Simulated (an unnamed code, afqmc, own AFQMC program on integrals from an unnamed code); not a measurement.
# ZrHSe2F2 at 8 levels of theory: results, times and hardware

ZrHSe2F2 has 6 atoms, and is taken here as neutral and with spin multiplicity 2. A run at the CCSD(T)/def2-QZVPP level (403 basis functions) needed 7.4 min in the unnamed code, on one NVIDIA H100 GPU and 1 thread of an AMD EPYC 7R13 (Zen 3).

Neighbour distances: Zr–Se 2.51 to 2.58 Å, Zr–F 1.90 Å, Se–H 1.48 Å. Single points, run with the unnamed code. Settings: unrestricted; core potential. Hardware for each run: one NVIDIA H100 GPU and 1 thread of an AMD EPYC 7R13 (Zen 3).

| Method | Basis | Energy (hartree) | Correlation energy (hartree) | Wall time | Notes |
| --- | --- | --- | --- | --- | --- |
| PBE | def2-TZVP (204 functions) | −5049.89613 | – | 5.5 s |  |
| r²SCAN | def2-TZVP (204 functions) | −5050.71193 | – | 6.5 s |  |
| B3LYP | def2-TZVP (204 functions) | −5050.87147 | – | 6.0 s |  |
| PBE0 | def2-TZVP (204 functions) | −5050.01133 | – | 9.0 s |  |
| ωB97M-V | def2-TZVP (204 functions) | −5050.37926 | – | 16 s |  |
| B2PLYP | def2-TZVP (204 functions) | −5049.69128 | – | 7.0 s | 34 frozen orbitals |
| CCSD(T) | def2-TZVPP (228 functions) | −5046.99884 | −0.96810 | 37 s | 34 frozen orbitals |
| CCSD(T) | def2-QZVPP (403 functions) | −5047.18459 | −1.04555 | 7.4 min | 34 frozen orbitals |

No ratio to PBE/def2-TZVP is drawn for the higher levels, because of different settings or searches for a lower state.

The geometry is the same as above. Single point, run with afqmc (an in-house AFQMC program). Settings: def2-SVP (128 functions); unrestricted; 31 correlated electrons; integrals made beforehand. AFQMC/CISD (phaseless, with the CISD trial state; statistical error 0.69 millihartree) result: energy −5045.90989 hartree.

The CCSD(T)/def2-QZVPP run was launched with `dft run in.yaml --threads 1 --pin off --events-out ev --progress --plain --max-ram 15360MiB --backend cuda --devices 0, --max-vram 18GiB`.

Each time is the wall time of a single run on a shared host, where other jobs can slow it. Other jobs may have used the GPU too. The unnamed code was a development build of December 2026, and later builds may differ in speed. Unless noted, its times include a search for a lower state from other starts. Results belong to these settings; their convergence is not shown here.
